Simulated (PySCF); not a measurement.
# C5H12BN at 2 levels of theory: results, times and hardware

C5H12BN (SMILES C=C(C)BN(C)C) has 19 atoms, and is taken here as neutral and with spin multiplicity 1. An NMR calculation at the PBE0/pcSseg-1 level (179 basis functions) needed 20 s in PySCF, on 1 thread of an Arm Neoverse V2.

Neighbour distances include: C–N 1.44 Å, C–C 1.34 to 1.50 Å, B–N 1.40 Å, B–C 1.57 Å. TDDFT calculation with polarisability, run with PySCF 2.14.0 (with in-house routines). Settings: def2-SVPD (236 functions); density fitting; continuum solvent, cyclohexane. ωB97X-D (6 singlets) took 43 s on 1 thread of an Arm Neoverse V2. Result: lowest singlet excitation 5.98 eV, HOMO–LUMO gap 10.21 eV.

The geometry is the same as above. NMR calculation, computed with PySCF 2.14.0 (with in-house routines). Settings: pcSseg-1 (179 functions); density fitting; continuum solvent, dichloromethane. PBE0 took 20 s on 1 thread of an Arm Neoverse V2. Result: mean C shielding 104.3 ppm, mean H shielding 27.98 ppm, HOMO–LUMO gap 6.65 eV.

Each time is the wall time of a single run on a shared host, where other jobs can slow it. The results hold for the settings shown, and need not be converged.
